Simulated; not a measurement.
# CH4ClS at 12 levels of theory: results, times and hardware

CH4ClS has 7 atoms, and is taken here with a charge of −1 and with spin multiplicity 1. A run at the CCSD(T)/def2-TZVPPD level (207 basis functions) needed 63 s, on 2 threads of an Intel Xeon Platinum 8259CL (Cascade Lake). Every run below took under five minutes.

Neighbour distances: C–S 1.81 Å, S–H 1.40 Å, C–H 1.09 Å. No bond of normal length joins Cl and CH4S, which come within 2.05 Å. Single points, computed with an electronic-structure code. Hardware for each run: 2 threads of an Intel Xeon Platinum 8259CL (Cascade Lake).

| Method | Basis | Energy (hartree) | Correlation energy (hartree) | HOMO–LUMO gap (eV) | Wall time | Notes |
| --- | --- | --- | --- | --- | --- | --- |
| LDA | def2-TZVPPD (207 functions) | −895.77746 | – | – | 1.8 s |  |
| PBE-D4 | def2-TZVPPD (207 functions) | −898.61789 | – | – | 2.2 s |  |
| B97M-V | def2-TZVPPD (207 functions) | −898.80998 | – | – | 12 s |  |
| r²SCAN-D4 | def2-TZVPPD (207 functions) | −898.94728 | – | – | 4.7 s |  |
| HF | STO-3G (27 functions) | −887.39537 | – | – | 0.15 s |  |
| B3LYP-D4 | def2-TZVPPD (207 functions) | −899.08141 | – | – | 4.1 s |  |
| PBE0-D4 | def2-TZVPPD (207 functions) | −898.69249 | – | 5.53 | 6.0 s |  |
| ωB97M-V | def2-TZVPPD (207 functions) | −898.95357 | – | – | 11 s |  |
| B2PLYP | def2-TZVPPD (207 functions) | −898.73340 | – | – | 8.0 s | 11 frozen orbitals |
| MP2 | def2-QZVPPD (353 functions) | −897.97909 | −0.62949 | – | 22 s | 11 frozen orbitals |
| RPA@PBE | def2-TZVPPD (207 functions) | −898.27302 | −0.98504 | – | 6.5 s | 11 frozen orbitals |
| CCSD(T) | def2-TZVPPD (207 functions) | −897.98090 | −0.65602 | – | 63 s | 11 frozen orbitals |

On like hardware and at like settings, B2PLYP/def2-TZVPPD took about 3.6 times as long as PBE-D4/def2-TZVPPD, RPA@PBE/def2-TZVPPD about 3.0 times and CCSD(T)/def2-TZVPPD about 29 times. No ratio to PBE-D4/def2-TZVPPD is drawn for MP2/def2-QZVPPD, since the runs differ in settings.

The CCSD(T)/def2-TZVPPD run was launched with `dft run in.yaml --threads 2 --pin off --events-out ev --progress --plain --max-ram 4352MiB`.

Each time is the wall time of a single run on a shared host, where other jobs can slow it. The times of the program are those of a development build of December 2026. Unless noted, its times include a search for a lower state from other starts. The results hold for the settings shown, and need not be converged.
